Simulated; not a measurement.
# C4H9GaO2: results and run times by method

C4H9GaO2 has 16 atoms, and is taken here as neutral and with spin multiplicity 1. A run at the r²SCAN-D4/def2-SVP level (161 basis functions) needed 6.6 s, on 2 threads of an Intel Xeon at 2.5 GHz (Skylake/Cascade Lake). Every run below took under ten seconds.

Neighbour distances include: Ga–O 1.75 to 2.18 Å, Ga–C 2.04 to 2.44 Å, C–O 1.25 to 1.41 Å, C–C 1.42 Å. Single points, computed with an electronic-structure code. Each run used 2 threads of an Intel Xeon at 2.5 GHz (Skylake/Cascade Lake).
- r²SCAN-D4 (def2-SVP, 161 functions; no search from other starts): 6.6 s; energy −2232.49185 hartree, HOMO–LUMO gap 4.01 eV
- HF (STO-3G, 57 functions): 1.4 s; energy −2203.40009 hartree

No cost ratio is given, since the runs differ in settings.

The r²SCAN-D4/def2-SVP run was launched with `dft run input.yaml --threads 2 --pin off --max-ram 5220MiB --events-out events.jsonl --progress --plain --runs-dir runs`.

Each time is the wall time of a single run on a shared host, where other jobs can slow it. The times of the program are those of a development build of December 2026. Unless noted, its times include a search for a lower state from other starts. The results hold for the settings shown, and need not be converged.
